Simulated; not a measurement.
CF2MgO: results and run times by method

CF2MgO has 5 atoms, and is taken here as neutral and with spin multiplicity 1. A run at the CCSD(T)/def2-TZVPP level (156 basis functions) finished in 3.9 min, on 1 thread of an AMD EPYC (Zen 3).

Neighbour distances: Mg–F 1.76 Å, Mg–O 2.27 Å, C–O 1.14 Å. Single points, run with an electronic-structure code. Hardware for each run: 1 thread of an AMD EPYC (Zen 3).

Method   Basis                       Energy (hartree)  Correlation energy (hartree)  HOMO–LUMO gap (eV)  Dipole (D)  Wall time  Notes
PBE0     def2-TZVPD (192 functions)  −512.93002        –                             7.60                2.60        16 s       also forces
CCSD(T)  def2-TZVPP (156 functions)  −512.60034        −1.09979                      –                   –           3.9 min    5 frozen orbitals

No cost ratio is given, since the runs differ in settings.

The CCSD(T)/def2-TZVPP run was launched with:
    dft run input.yaml --threads 1 --pin off --max-ram 2610MiB --events-out events.jsonl --progress --plain --runs-dir runs

Times are wall-clock times, each measured once on a shared host, where other jobs can slow it. The times of the program are those of a development build of December 2026. Unless noted, its times include a search for a lower state from other starts. Results belong to these settings; their convergence is not shown here.
